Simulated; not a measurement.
# Be3Ru at 2 levels of theory: results, times and hardware

The system is a crystal of composition Be3Ru. A run at the r²SCAN level (4 atoms, 14×14×14 k mesh) needed 84 s, on 1 thread of an Intel Xeon at 2.7 GHz. Every run below took under five minutes.

Cell: 4 atoms, space group P4/mmm, edges of 3.524, 3.524 and 3.064 Å, angles of 90°, 9.51 Å³ per atom. Single points with forces, stress, bands on a path, DOS, Bader charges and populations, run with an electronic-structure code. Settings: a 14×14×14 k mesh; no spin polarisation. Each one ran with 1 thread of an Intel Xeon at 2.7 GHz.

| Method | Basis | Gap (eV) | Pressure (GPa) | Wall time | Notes |
| --- | --- | --- | --- | --- | --- |
| PBE | PAW, 420 eV | none | 0.0 | 63 s |  |
| r²SCAN | PAW, 500 eV | none | −1.9 | 84 s | also fields on a grid |

No ratio is drawn from the two times, since the runs differ in settings.

The r²SCAN run was launched with `dft run input.yaml --threads 1 --pin off --max-ram 2560MiB --backend cpu --events-out ev --progress --plain --runs-dir out`.

Each time is the wall time of a single run on a host shared with other jobs, which makes it rough. The program was a development build of December 2026, and later builds may differ in speed. The results hold for the settings shown, and need not be converged.
